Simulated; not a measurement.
# How long does CCSD(T) take for C2HBF2?

C2HBF2 has 6 atoms, and is taken here with a charge of −1 and with spin multiplicity 2. A run at the CCSD(T)/def2-SVP level (75 basis functions) took 18 s, on 1 thread of an AMD EPYC 7R43 (Zen 3). Every run below took under a minute.

Neighbour distances: B–F 1.38 Å, C–C 1.28 Å, B–C 1.47 Å, C–H 1.11 Å. Single points, computed with an electronic-structure code. Settings: def2-SVP (75 functions); unrestricted. Hardware for each run: 1 thread of an AMD EPYC 7R43 (Zen 3).

| Method | Energy (hartree) | Correlation energy (hartree) | Wall time | Notes |
| --- | --- | --- | --- | --- |
| BLYP | −301.11371 | – | 1.9 s |  |
| PBE | −300.84254 | – | 2.1 s |  |
| r²SCAN | −301.02168 | – | 4.5 s |  |
| HF | −299.67762 | – | 2.2 s |  |
| B3LYP | −301.17409 | – | 3.3 s |  |
| PBE0-D4 | −300.85263 | – | 2.7 s |  |
| ωB97M-V | −301.07563 | – | 11 s |  |
| B2PLYP | −300.90776 | – | 3.3 s | 5 frozen orbitals |
| MP2 | −300.36144 | −0.68382 | 1.8 s | 5 frozen orbitals |
| RPA@PBE | −300.68554 | −1.05417 | 3.6 s | 5 frozen orbitals |
| CCSD(T) | −300.41227 | −0.73465 | 18 s | 5 frozen orbitals |

No ratio to PBE is drawn for the higher levels, because of different settings or searches for a lower state. ⟨S²⟩ of the unrestricted determinant reaches 0.90, against 0.75 for a pure spin state. MP2 gives 93 % of the correlation energy of CCSD(T).

The CCSD(T) run was launched with `dft run job.yaml --threads 1 --pin off --max-ram 3480MiB --events-out events.jsonl --progress --plain --runs-dir runs`.

Each time is the wall time of a single run on a shared host, where other jobs can slow it. The program was a development build of December 2026, and later builds may differ in speed. Unless noted, its times include a search for a lower state from other starts. Results belong to these settings; their convergence is not shown here.
